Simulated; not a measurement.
# The cost of calculations on Na8P

Na8P has 9 atoms, and is taken here with a charge of −1 and with spin multiplicity 1. A run at the CCSD(T)/def2-SVPD level (168 basis functions) needed 4.5 min, on 4 threads of an Arm Neoverse V1, building on an earlier run. Every run below took under five minutes.

Neighbour distances: Na–P 2.61 to 2.72 Å, Na–Na 3.32 to 4.12 Å. Single points, run with an electronic-structure code. Settings: no search from other starts. Each run used 4 threads of an Arm Neoverse V1.

| Method | Basis | Energy (hartree) | Correlation energy (hartree) | HOMO–LUMO gap (eV) | Wall time | Notes |
| --- | --- | --- | --- | --- | --- | --- |
| LDA | def2-TZVPD (323 functions) | −1631.84521 | – | 0.47 | 6.5 s | started from an earlier run |
| PBE-D4 | def2-TZVPD (323 functions) | −1638.77806 | – | 0.46 | 15 s | started from an earlier run; also forces |
| B97M-V | def2-TZVPD (323 functions) | −1639.43967 | – | 0.40 | 47 s | started from an earlier run |
| r²SCAN-D4 | def2-TZVPD (323 functions) | −1639.56401 | – | 0.51 | 27 s | started from an earlier run |
| HF | STO-3G (81 functions) | −1613.91617 | – | 3.14 | 0.70 s |  |
| LC-ωPBE | def2-TZVPD (323 functions) | −1639.14455 | – | 2.55 | 21 s | started from an earlier run |
| PBE0-D4 | def2-TZVPD (323 functions) | −1638.90579 | – | 1.02 | 29 s | started from an earlier run |
| MP2 | def2-TZVPD (323 functions) | −1637.26092 | −1.61876 | – | 37 s | 13 frozen orbitals; started from an earlier run |
| CCSD(T) | def2-SVPD (168 functions) | −1635.39146 | −0.32575 | – | 4.5 min | 13 frozen orbitals; started from an earlier run |

No ratio to PBE-D4/def2-TZVPD is drawn for the higher levels, since the runs differ in settings. The highest filled level lies above zero in at least one run, where the extra charge is then held only by the finite basis.

The CCSD(T)/def2-SVPD run was launched with `dft run in.yaml --threads 4 --pin off --events-out ev --progress --plain --max-ram 4787MiB`.

Each time is the wall time of a single run on a host shared with other jobs, which makes it rough. The times of the program are those of a development build of December 2026. Results belong to these settings; their convergence is not shown here.
